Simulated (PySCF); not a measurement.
# Timings for CeF2: BLYP and TPSSh

CeF2 has 3 atoms, and is taken here with a charge of +2 and with spin multiplicity 1. A run at the TPSSh level (106 basis functions) finished in 4.2 s in PySCF, on 2 threads of an Arm Neoverse V2, building on an earlier run. Every run below took under ten seconds.

Neighbour distances: Ce–F 1.87 Å. Single points with forces, run with PySCF 2.14.0. Settings: Ce def2-SVP with ECP28, F def2-SVP (106 functions); density fitting; started from an earlier run. Each one ran with 2 threads of an Arm Neoverse V2.
- BLYP: 4.2 s; energy −673.88665 hartree, HOMO–LUMO gap 2.51 eV
- TPSSh: 4.2 s; energy −673.76501 hartree, HOMO–LUMO gap 4.24 eV

No cost ratio is given, because of a start from an earlier run.

The TPSSh run was launched with `OMP_NUM_THREADS=2 python run.py`.

Times are wall-clock times, each measured once on a shared host, where other jobs can slow it. The results hold for the settings shown, and need not be converged.
